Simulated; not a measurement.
What PBE and CCSDTQ cost for GaGeH2

GaGeH2 has 4 atoms, and is taken here with a charge of +1 and with spin multiplicity 5, which need not be its ground state. A run at the CCSDTQ/cc-pVDZ level (64 basis functions) needed 25 s, on one NVIDIA H100 GPU and 2 threads of an AMD EPYC 7R13 (Zen 3). Every run below took under a minute.

Neighbour distances: Ga–Ge 2.38 Å, Ge–H 1.54 Å. Single points, run with an electronic-structure code. Settings: cc-pVDZ (64 functions); unrestricted.

Method    Energy (hartree)  Correlation energy (hartree)  Wall time  Hardware                                            Notes
PBE       −4001.84331       –                             16 s       1 thread, AMD EPYC 7R13 (Zen 3)
r²SCAN    −4002.42927       –                             35 s       1 thread, AMD EPYC 7R13 (Zen 3)                     also forces
HF        −3999.25235       –                             4.7 s      1 thread, AMD EPYC 7R13 (Zen 3)
B3LYP     −4002.54291       –                             7.5 s      1 thread, AMD EPYC 7R13 (Zen 3)
r²SCANh   −4002.41175       –                             16 s       1 thread, AMD EPYC 7R13 (Zen 3)
ωB97M-V   −4002.21470       –                             16 s       1 thread, AMD EPYC 7R13 (Zen 3)                     also forces
B2PLYP    −4001.60888       –                             6.5 s      1 thread, AMD EPYC 7R13 (Zen 3)                     28 frozen orbitals
RPA@PBE   −3999.41955       −0.23273                      19 s       1 thread, AMD EPYC 7R13 (Zen 3)                     28 frozen orbitals
CCSD(T)   −3999.36438       −0.11202                      20 s       1 thread, AMD EPYC 7R13 (Zen 3)                     28 frozen orbitals; also forces
CCSDT(Q)  −3999.36566       −0.11330                      28 s       1 thread, AMD EPYC 7R13 (Zen 3)                     28 frozen orbitals
CCSDTQ    −3999.36568       −0.11332                      25 s       1 × NVIDIA H100 + 2 threads, AMD EPYC 7R13 (Zen 3)  28 frozen orbitals

No ratio to PBE is drawn for the higher levels, because of different hardware or settings or searches for a lower state. CCSDTQ lies 1.30 millihartree below CCSD(T).

The CCSDTQ run was launched with:
    dft run in.yaml --threads 2 --pin off --events-out ev --progress --plain --max-ram 16896MiB --backend cuda --devices 0, --max-vram 18GiB

Each time is the wall time of a single run on a host shared with other jobs, which makes it rough. Other jobs may have used the GPU too. The program was a development build of December 2026, and later builds may differ in speed. Unless noted, its times include a search for a lower state from other starts. Results belong to these settings; their convergence is not shown here.
